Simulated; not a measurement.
# C4H8N2 at 12 levels of theory: results, times and hardware

C4H8N2 (SMILES C=C(N)C(=C)N) has 14 atoms, and is taken here as neutral and with spin multiplicity 1. A run at the CCSD(T)/def2-TZVPP level (298 basis functions) finished in 13 min, on 4 threads of an Arm Neoverse V2.

Neighbour distances: C–N 1.38 to 1.40 Å, C–C 1.33 to 1.48 Å, N–H 1.00 to 1.01 Å, C–H 1.08 Å. Single points, computed with an electronic-structure code. Hardware for each run: 4 threads of an Arm Neoverse V2.

| Method | Basis | Energy (hartree) | Correlation energy (hartree) | HOMO–LUMO gap (eV) | Dipole (D) | Wall time | Notes |
| --- | --- | --- | --- | --- | --- | --- | --- |
| LDA | def2-TZVPP (298 functions) | −264.46381 | – | 3.76 | – | 1.4 s |  |
| revPBE-D4 | def2-TZVPP (298 functions) | −266.77294 | – | 3.82 | – | 2.3 s |  |
| B97M-V | def2-TZVPP (298 functions) | −266.80194 | – | 4.26 | – | 9.0 s |  |
| r²SCAN-D4 | def2-TZVPP (298 functions) | −266.66081 | – | 4.17 | 2.48 | 4.9 s | also forces |
| HF | def2-SVP (124 functions) | −264.79060 | – | – | 2.43 | 0.35 s | density fitting; also forces |
| HSE06-D4 | def2-TZVPP (298 functions) | −266.48950 | – | 5.05 | – | 3.3 s |  |
| PBE0-D4 | def2-TZVPP (298 functions) | −266.50510 | – | 5.82 | – | 3.0 s |  |
| ωB97X-V | def2-TZVPP (298 functions) | −266.73105 | – | 10.25 | – | 8.0 s |  |
| B2PLYP | def2-TZVPP (298 functions) | −266.58335 | – | – | – | 6.5 s | 6 frozen orbitals |
| MP2 | def2-QZVPP (582 functions) | −266.24943 | −1.14476 | – | – | 36 s | 6 frozen orbitals |
| RPA@PBE | def2-TZVPP (298 functions) | −266.75866 | −1.72553 | – | – | 6.5 s | 6 frozen orbitals |
| CCSD(T) | def2-TZVPP (298 functions) | −266.25385 | −1.16137 | – | – | 13 min | 6 frozen orbitals |

On like hardware and at like settings, B2PLYP/def2-TZVPP took about 4.7 times as long as LDA/def2-TZVPP, RPA@PBE/def2-TZVPP about 4.7 times and CCSD(T)/def2-TZVPP about 540 times. No ratio to LDA/def2-TZVPP is drawn for r²SCAN-D4/def2-TZVPP or MP2/def2-QZVPP, since the runs differ in settings.

The CCSD(T)/def2-TZVPP run was launched with `dft run in.yaml --threads 4 --pin off --events-out ev --progress --plain --max-ram 10444MiB`.

Times are wall-clock times, each measured once on a shared host, where other jobs can slow it. The program was a development build of December 2026, and later builds may differ in speed. Unless noted, its times include a search for a lower state from other starts. Results belong to these settings; their convergence is not shown here.
